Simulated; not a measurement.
# HTeO at 5 levels of theory: results, times and hardware

HTeO (SMILES [O-][TeH]) has 3 atoms, and is taken here with a charge of −1 and with spin multiplicity 1. A run at the CCSD(T)/def2-TZVPPD level (116 basis functions) took 61 s, on 2 threads of an Arm Neoverse V1. Every run below took under five minutes.

Neighbour distances: Te–O 1.91 Å, Te–H 1.64 Å. The geometry need not be a minimum. Single points with forces, computed with an electronic-structure code. Settings: def2-TZVPPD (116 functions); core potential. Each one ran with 2 threads of an Arm Neoverse V1.
- PBE-D4: 1.1 s; energy −343.80486 hartree
- r²SCAN-D4: 2.3 s; energy −343.94929 hartree
- PBE0-D4: 1.4 s; energy −343.80977 hartree, HOMO–LUMO gap 3.07 eV
- ωB97M-V: 5.5 s; energy −343.82691 hartree
- CCSD(T) (5 frozen orbitals): 61 s; energy −343.17579 hartree, correlation energy −0.73453 hartree

On like hardware and at like settings, r²SCAN-D4 took about 2.0 times as long as PBE-D4, ωB97M-V about 4.8 times and CCSD(T) about 53 times. The highest filled level lies above zero in at least one run, where the extra charge is then held only by the finite basis.

The CCSD(T) run was launched with `dft run in.yaml --threads 2 --pin off --events-out ev --progress --plain --max-ram 3481MiB`.

Times are wall-clock times, each measured once on a shared host, where other jobs can slow it. The program was a development build of December 2026, and later builds may differ in speed. Unless noted, its times include a search for a lower state from other starts. The results hold for the settings shown, and need not be converged.
